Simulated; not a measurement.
# The cost of calculations on C7H5FO2

C7H5FO2 (SMILES CC1=CC(=O)C=C(F)C1=O) has 15 atoms, and is taken here as neutral and with spin multiplicity 1. A run at the CCSD(T)/def2-SVP level (165 basis functions) needed 1.8 min, on 2 threads of an Intel Xeon Platinum 8488C (Sapphire Rapids).

Neighbour distances: C–F 1.31 Å, C–O 1.21 Å, C–C 1.34 to 1.49 Å, C–H 1.09 to 1.10 Å. Single points, computed with an electronic-structure code. Each one ran with 2 threads of an Intel Xeon Platinum 8488C (Sapphire Rapids).
- MP2 (def2-TZVPP, 380 functions; 10 frozen orbitals): 28 s; energy −519.10831 hartree, correlation energy −1.78402 hartree
- CCSD(T) (def2-SVP, 165 functions; 10 frozen orbitals): 1.8 min; energy −518.25701 hartree, correlation energy −1.53868 hartree

No cost ratio is given, since the runs differ in settings.

Another geometry was used too. Neighbour distances: C–F 1.34 Å, C–O 1.21 Å, C–C 1.33 to 1.49 Å, C–H 1.08 to 1.09 Å. Single point, run with an electronic-structure code. Settings: def2-SVP (165 functions); no search from other starts. r²SCAN-D4 took 2.8 s on 2 threads of an Intel Xeon Platinum 8488C (Sapphire Rapids). Result: energy −519.35415 hartree, HOMO–LUMO gap 2.17 eV.

The CCSD(T)/def2-SVP run was launched with `dft run input.yaml --threads 2 --pin off --max-ram 5220MiB --events-out events.jsonl --progress --plain --runs-dir runs`.

Times are wall-clock times, each measured once on a host shared with other jobs, which makes it rough. The times of the program are those of a development build of December 2026. Unless noted, its times include a search for a lower state from other starts. The results hold for the settings shown, and need not be converged.
